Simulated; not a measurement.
ZrTi5C6: results and run times by method

The system is a crystal of composition ZrTi5C6. A run at the r²SCAN level (12 atoms, 12×8×4 k mesh) needed 85 s, on 4 threads of an AMD EPYC 7R43 (Zen 3). Every run below took under five minutes.

Cell: 12 atoms, space group Pmmm, edges of 3.113, 4.411 and 9.340 Å, angles of 90°, 10.69 Å³ per atom. Single points with forces and stress, run with an electronic-structure code. Settings: no spin polarisation. Hardware for each run: 4 threads of an AMD EPYC 7R43 (Zen 3).

Method  Basis        k mesh  Gap (eV)  Pressure (GPa)  Largest force (eV/Å)  Wall time  Notes
PBE     PAW, 420 eV  8×6×4   none      0.0             0.011                 8.3 s
r²SCAN  PAW, 500 eV  12×8×4  none      −0.7            0.021                 85 s       also bands on a path, DOS, populations and fields on a grid

No ratio is drawn from the two times, since the runs differ in settings.

The r²SCAN run was launched with:
    dft run input.yaml --threads 4 --pin off --max-ram 8192MiB --backend cpu --events-out ev --progress --plain --runs-dir out

Each time is the wall time of a single run on a shared host, where other jobs can slow it. The program was a development build of December 2026, and later builds may differ in speed. Results belong to these settings; their convergence is not shown here.
